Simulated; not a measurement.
The cost of calculations on CH7ClOSiSn

CH7ClOSiSn (SMILES [CH3][SnH]([Cl])[O][SiH3]) has 12 atoms, and is taken here as neutral and with spin multiplicity 1. A run at the CCSD(T)/def2-TZVPP level (294 basis functions) took 18 s, on one NVIDIA H100 GPU and 2 threads of an AMD EPYC 7R13 (Zen 3). Every run below took under a minute.

Neighbour distances include: Sn–Cl 2.33 Å, Sn–O 1.95 Å, Sn–C 2.11 Å, Si–O 1.63 Å. Single points, run with an electronic-structure code.

Method     Basis                       Energy (hartree)  Correlation energy (hartree)  HOMO–LUMO gap (eV)  Dipole (D)  Wall time  Hardware                                            Notes
LDA        def2-TZVPP (294 functions)  −1077.76436       –                             5.02                –           9.0 s      1 × NVIDIA H100 + 2 threads, AMD EPYC 7R13 (Zen 3)  core potential
revPBE-D4  def2-TZVPP (294 functions)  −1081.59048       –                             5.25                –           6.5 s      1 × NVIDIA H100 + 2 threads, AMD EPYC 7R13 (Zen 3)  core potential
B97M-V     def2-TZVPP (294 functions)  −1081.50086       –                             5.91                –           11 s       1 × NVIDIA H100 + 2 threads, AMD EPYC 7R13 (Zen 3)  core potential
r²SCAN-D4  def2-TZVPP (294 functions)  −1081.67408       –                             5.84                3.20        9.6 s      1 × NVIDIA H100 + 2 threads, AMD EPYC 7R13 (Zen 3)  core potential; also forces
HSE06-D4   def2-TZVPP (294 functions)  −1081.29154       –                             6.80                –           9.0 s      1 × NVIDIA H100 + 2 threads, AMD EPYC 7R13 (Zen 3)  core potential
PBE0-D4    def2-TZVPP (294 functions)  −1081.31442       –                             7.58                –           4.3 s      1 × NVIDIA H100 + 2 threads, AMD EPYC 7R13 (Zen 3)  core potential
ωB97X-V    def2-TZVPP (294 functions)  −1081.54446       –                             12.09               –           6.5 s      1 × NVIDIA H100 + 2 threads, AMD EPYC 7R13 (Zen 3)  core potential
B2PLYP     def2-TZVPP (294 functions)  −1081.16189       –                             –                   –           6.0 s      1 × NVIDIA H100 + 2 threads, AMD EPYC 7R13 (Zen 3)  16 frozen orbitals; core potential
MP2        def2-QZVPP (546 functions)  −1080.13811       −1.32888                      –                   –           12 s       1 × NVIDIA H100 + 2 threads, AMD EPYC 7R13 (Zen 3)  16 frozen orbitals; core potential
RPA@PBE    def2-TZVPP (294 functions)  −1080.39807       −1.69607                      –                   –           12 s       1 × NVIDIA H100 + 2 threads, AMD EPYC 7R13 (Zen 3)  16 frozen orbitals; core potential
CCSD(T)    STO-3G (62 functions)       −6819.11332       −0.22157                      –                   –           2.2 s      2 threads, AMD EPYC 7R13 (Zen 3)                    30 frozen orbitals
CCSD(T)    def2-TZVPP (294 functions)  −1079.91921       −1.14086                      –                   –           18 s       1 × NVIDIA H100 + 2 threads, AMD EPYC 7R13 (Zen 3)  16 frozen orbitals; core potential

No ratio to LDA/def2-TZVPP is drawn for the higher levels, because of different hardware or settings or a GPU on a shared host. A busy host probably lengthened several of these runs.

The CCSD(T)/def2-TZVPP run was launched with:
    dft run in.yaml --threads 2 --pin off --events-out ev --progress --plain --max-ram 32768MiB --backend cuda --devices 0, --max-vram 18GiB

Each time is the wall time of a single run on a host shared with other jobs, which makes it rough. Other jobs may have used the GPU too. The times of the program are those of a development build of December 2026. Unless noted, its times include a search for a lower state from other starts. The results hold for the settings shown, and need not be converged.
